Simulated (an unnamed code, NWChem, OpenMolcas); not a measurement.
# Timings for CH6ClSi2: PBE, CCSD(T) and more

CH6ClSi2 (SMILES C[Si]([SiH3])Cl) has 10 atoms, and is taken here as neutral and with spin multiplicity 4, which need not be its ground state. A run at the CCSD(T)/def2-SVP level (98 basis functions) took 2.1 min in the unnamed code, on 1 thread of an Arm Neoverse V2.

Neighbour distances include: Si–Cl 2.07 Å, Si–Si 2.34 Å, Si–C 1.87 Å, Si–H 1.49 Å. Single points, run with the unnamed code. Settings: def2-SVP (98 functions); unrestricted. Each one ran with 1 thread of an Arm Neoverse V2.

| Method | Energy (hartree) | Correlation energy (hartree) | Wall time | Notes |
| --- | --- | --- | --- | --- |
| PBE | −1079.78714 | – | 19 s |  |
| revPBE | −1080.12380 | – | 19 s |  |
| r²SCAN | −1080.23212 | – | 50 s |  |
| HF | −1078.15439 | – | 13 s |  |
| B3LYP | −1080.38212 | – | 32 s |  |
| CAM-B3LYP | −1080.30627 | – | 41 s |  |
| PBE0 | −1079.88611 | – | 34 s |  |
| MP2 | −1078.60615 | −0.45176 | 9.9 s | 16 frozen orbitals |
| CCSD(T) | −1078.68679 | −0.53240 | 2.1 min | 16 frozen orbitals |

No ratio to PBE is drawn for the higher levels, because of different settings or searches for a lower state. MP2 gives 85 % of the correlation energy of CCSD(T).

The geometry is the same as above. Single points, run with OpenMolcas 26.06. Settings: def2-SVP (98 functions); unrestricted. Each run used 1 thread of an Intel Xeon 6975P-C (Granite Rapids).

| Method | Energy (hartree) | Dipole (D) |
| --- | --- | --- |
| PBE | −1079.78714 | 1.74 |
| r²SCAN | −1080.23216 | 1.79 |
| HF | −1078.15439 | 2.17 |
| PBE0 | −1079.88611 | 1.78 |

The geometry is the same as above. Single points, run with NWChem 7.3.0. Settings: def2-SVP (98 functions); unrestricted. Each one ran with 1 thread of an Intel Xeon 6975P-C (Granite Rapids).

| Method | Energy (hartree) | Correlation energy (hartree) | Dipole (D) | Notes |
| --- | --- | --- | --- | --- |
| PBE | −1079.78714 | – | 1.74 |  |
| HF | −1078.15439 | – | 2.17 |  |
| PBE0 | −1079.88611 | – | 1.78 |  |
| MP2 | −1078.60615 | −0.45176 | – | 16 frozen orbitals |

At the same numerical settings on the same kind of machine, PBE0 took about as long as PBE. No ratio to PBE is drawn for MP2, since the runs differ in settings.

The CCSD(T) run was launched with `dft run input.yaml --threads 1 --pin off --max-ram 3480MiB --events-out events.jsonl --progress --plain --runs-dir runs`.

Times are wall-clock times, each measured once on a shared host, where other jobs can slow it. The unnamed code was a development build of December 2026, and later builds may differ in speed. Unless noted, its times include a search for a lower state from other starts. Results belong to these settings; their convergence is not shown here.
